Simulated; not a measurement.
# C24H66O20Sn12: results and run times by method

C24H66O20Sn12 has 122 atoms, and is taken here with a charge of +3 and with spin multiplicity 2. A run at the PBE0-D4/def2-SVP level (1258 basis functions) finished in 71 s, on one NVIDIA H100 GPU and 11 threads of an AMD EPYC 7R13 (Zen 3). Every run below took under five minutes.

Neighbour distances include: Sn–Sn 3.26 to 3.39 Å, Sn–O 2.06 to 2.16 Å, Sn–C 2.14 to 2.15 Å, C–C 1.52 Å. Single points, run with an electronic-structure code. Settings: def2-SVP (1258 functions); unrestricted; no search from other starts; density fitting; core potential. Each one ran with one NVIDIA H100 GPU and 11 threads of an AMD EPYC 7R13 (Zen 3).

| Method | Energy (hartree) | Wall time | Notes |
| --- | --- | --- | --- |
| PBE-D4 | −5025.91850 | 20 s | started from an earlier run |
| PBE0-D4 | −5026.14565 | 71 s |  |
| r²SCANh-D4 | −5028.13993 | 57 s | started from an earlier run |

No ratio to PBE-D4 is drawn for PBE0-D4 or r²SCANh-D4, because of different settings or a start from an earlier run.

The PBE0-D4 run was launched with `dft run in.yaml --threads 11 --pin off --events-out ev --progress --plain --max-ram 174080MiB --backend cuda --devices 0, --max-vram 75GiB`.

Times are wall-clock times, each measured once on a host shared with other jobs, which makes it rough. The times of the program are those of a development build of December 2026. The results hold for the settings shown, and need not be converged.
